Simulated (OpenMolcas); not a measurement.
# C2H2O2: results and run times by method

C2H2O2 (SMILES O=CC=O) has 6 atoms, and is taken here as neutral and with spin multiplicity 3, which need not be its ground state. A run at the APF/ANO-XS-VDZ level (40 basis functions) needed 17 s in OpenMolcas, on 1 thread of an Arm Neoverse V2. Every run below took under a minute.

Neighbour distances: C–O 1.20 Å, C–C 1.52 Å, C–H 1.10 Å. Single points, run with OpenMolcas 26.06. Settings: unrestricted.
- HF (pcseg-1, 66 functions): 12 s on 1 thread of an Arm Neoverse V1; energy −226.41953 hartree, dipole 0.08 D
- APF (ANO-XS-VDZ, 40 functions; DKH2): 17 s on 1 thread of an Arm Neoverse V2; energy −227.61319 hartree, dipole 0.07 D

No cost ratio is given, since the runs differ in hardware and settings.

The APF/ANO-XS-VDZ run was launched with `pymolcas job.input > job.log`.

Each time is the wall time of a single run on a host shared with other jobs, which makes it rough. The results hold for the settings shown, and need not be converged.
